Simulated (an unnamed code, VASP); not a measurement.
Sn32Te32 at 2 levels of theory: results, times and hardware

The system is a supercell of composition Sn32Te32. A run at the HSE06 level (64 atoms, 1×1×1 shifted k mesh) needed 63 s in the unnamed code, on one NVIDIA GB200 GPU and 8 threads of an Arm Neoverse V2.

Cell: 64 atoms, edges of 12.569 Å, angles of 90°, 31.03 Å³ per atom. Single point with forces, populations and analysis of states, run with the unnamed code. Settings: plane waves to 420 eV with PAW; a 1×1×1 shifted k mesh; no spin polarisation; symmetry off. HSE06 took 63 s on one NVIDIA GB200 GPU and 8 threads of an Arm Neoverse V2. Result: largest force 0.189 eV/Å.

At one k point in this cell, the results of HSE06 may be off.

Cell: 64 atoms, edges of 12.569 Å, angles of 90°, 31.03 Å³ per atom. Its atoms' positions may differ from those above. Single point with forces, stress and populations, run with VASP 6.6.1. Settings: plane waves to 400 eV with PAW (Sn_d, Te); a 1×1×1 shifted k mesh; spin-polarised; symmetry off; PBEsol. Result: pressure 0.4 GPa, largest force 0.082 eV/Å.

The HSE06 run was launched with:
    dft run in.yaml --threads 8 --pin off --max-ram 118750MiB --runs-dir r --events-out ev --progress --plain --backend cuda --devices 0, --max-vram 170GiB

Each time is the wall time of a single run on a shared host, where other jobs can slow it. Other jobs may have used the GPU too. The times of the unnamed code are those of a development build of December 2026. The results hold for the settings shown, and need not be converged.
